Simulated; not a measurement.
Timings for Al2NH3F: HF and r²SCAN

Al2NH3F has 7 atoms, and is taken here with a charge of +1 and with spin multiplicity 1. A run at the r²SCAN-D4/def2-SVP level (79 basis functions) needed 4.8 s, on 1 thread of an AMD EPYC (Zen 3). Every run below took under ten seconds.

Neighbour distances: Al–Al 2.62 Å, Al–F 1.63 Å, Al–N 1.80 Å, N–H 1.02 Å. No bond of normal length joins Al2NHF, H and H, which come within 0.88 Å. Single points, computed with an electronic-structure code. Each run used 1 thread of an AMD EPYC (Zen 3).

Method     Basis                    Energy (hartree)  HOMO–LUMO gap (eV)  Wall time  Notes
r²SCAN-D4  def2-SVP (79 functions)  −640.62542        2.54                4.8 s      no search from other starts
HF         STO-3G (31 functions)    −631.36956        –                   0.58 s

No cost ratio is given, since the runs differ in settings.

The r²SCAN-D4/def2-SVP run was launched with:
    dft run input.yaml --threads 1 --pin off --max-ram 2610MiB --events-out events.jsonl --progress --plain --runs-dir runs

Times are wall-clock times, each measured once on a host shared with other jobs, which makes it rough. The times of the program are those of a development build of December 2026. Unless noted, its times include a search for a lower state from other starts. Results belong to these settings; their convergence is not shown here.
